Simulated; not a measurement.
What PBE and CCSD(T) cost for CH5BSi2

CH5BSi2 has 9 atoms, and is taken here as neutral and with spin multiplicity 1. A run at the CCSD(T)/def2-TZVPP level (216 basis functions) finished in 56 s, on 2 threads of an Arm Neoverse V2. Every run below took under a minute.

Neighbour distances include: Si–Si 2.24 Å, Si–C 1.73 to 1.82 Å, B–Si 1.97 Å, Si–H 1.49 Å. Single points, run with an electronic-structure code. Settings: def2-TZVPP (216 functions). Each one ran with 2 threads of an Arm Neoverse V2.

Method     Energy (hartree)  Correlation energy (hartree)  HOMO–LUMO gap (eV)  Wall time  Notes
PBE-D4     −644.47523        –                             –                   2.2 s
r²SCAN-D4  −644.77030        –                             –                   4.5 s
B3LYP-D4   −644.92431        –                             –                   2.7 s
PBE0-D4    −644.53787        –                             3.74                3.0 s
ωB97M-V    −644.77760        –                             –                   9.5 s
CCSD(T)    −643.80621        −0.57036                      –                   56 s       12 frozen orbitals

On like hardware and at like settings, r²SCAN-D4 took about 2.0 times as long as PBE-D4, ωB97M-V about 4.3 times and CCSD(T) about 25 times.

The CCSD(T) run was launched with:
    dft run in.yaml --threads 2 --pin off --events-out ev --progress --plain --max-ram 4352MiB

Each time is the wall time of a single run on a shared host, where other jobs can slow it. The times of the program are those of a development build of December 2026. Unless noted, its times include a search for a lower state from other starts. Results belong to these settings; their convergence is not shown here.
